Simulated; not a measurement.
# Timings for CH3B2ClF: r²SCAN, MP2 and more

CH3B2ClF has 8 atoms, and is taken here with a charge of +1 and with spin multiplicity 1. A run at the MP2/def2-TZVPP level (208 basis functions) took 16 s, on 1 thread of an AMD EPYC (Zen 3). Every run below took under a minute.

Neighbour distances include: B–Cl 1.89 to 1.99 Å, B–F 1.27 Å, B–C 1.55 to 1.56 Å, C–H 1.10 Å. Single points, computed with an electronic-structure code. Each run used 1 thread of an AMD EPYC (Zen 3).

| Method | Basis | Energy (hartree) | Correlation energy (hartree) | HOMO–LUMO gap (eV) | Wall time | Notes |
| --- | --- | --- | --- | --- | --- | --- |
| PBE0 | def2-TZVPD (224 functions) | −649.15540 | – | 8.32 | 25 s | also forces |
| MP2 | def2-TZVPP (208 functions) | −648.58850 | −0.77313 | – | 16 s | 9 frozen orbitals |
| CCSD(T) | def2-SVP (89 functions) | −648.09220 | −0.65915 | – | 17 s | 9 frozen orbitals |

No ratio to PBE0/def2-TZVPD is drawn for MP2/def2-TZVPP or CCSD(T)/def2-SVP, since the runs differ in settings.

Another geometry was used too. Neighbour distances include: B–Cl 1.76 to 1.86 Å, B–F 1.27 Å, B–C 1.56 to 1.57 Å, C–H 1.09 to 1.10 Å. Single point, computed with an electronic-structure code. Settings: def2-SVP (89 functions); no search from other starts. r²SCAN-D4 took 6.0 s on 1 thread of an AMD EPYC (Zen 3). Result: energy −649.00469 hartree, HOMO–LUMO gap 6.32 eV.

The MP2/def2-TZVPP run was launched with `dft run input.yaml --threads 1 --pin off --max-ram 2610MiB --events-out events.jsonl --progress --plain --runs-dir runs`.

Times are wall-clock times, each measured once on a shared host, where other jobs can slow it. The times of the program are those of a development build of December 2026. Unless noted, its times include a search for a lower state from other starts. Results belong to these settings; their convergence is not shown here.
